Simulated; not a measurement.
# What PBE0 and MP2 cost for C2H5NO

C2H5NO has 9 atoms, and is taken here as neutral and with spin multiplicity 1. A run at the MP2/def2-SVPD level needed 5.8 s, on 1 thread of an Arm Neoverse V2. Every run below took under ten seconds.

Neighbour distances include: C–N 1.50 Å, C–C 1.28 Å, O–H 0.96 Å, N–H 1.03 Å. No bond of normal length joins C2H3N and H2O, which come within 2.07 Å. Single point with forces, run with an electronic-structure code. Settings: def2-SVPD. PBE0-D4 took 3.4 s on 1 thread of an Arm Neoverse V1. Result: energy −208.67501 hartree, dipole 3.19 D.

Another geometry was used too. Neighbour distances include: C–N 1.52 Å, C–C 1.29 Å, O–H 0.96 Å, N–H 1.03 Å. No bond of normal length joins C2H3N and H2O, which come within 1.95 Å. Single point with forces, run with an electronic-structure code. Settings: def2-SVPD. MP2 took 5.8 s on 1 thread of an Arm Neoverse V2. Result: energy −208.32553 hartree, correlation energy −0.67021 hartree.

The MP2 run was launched with `dft run input.yaml --threads 1 --pin off --max-ram 2560MiB --backend cpu --events-out ev --progress --plain --runs-dir out`.

Each time is the wall time of a single run on a host shared with other jobs, which makes it rough. The times of the program are those of a development build of December 2026. Unless noted, its times include a search for a lower state from other starts. Results belong to these settings; their convergence is not shown here.
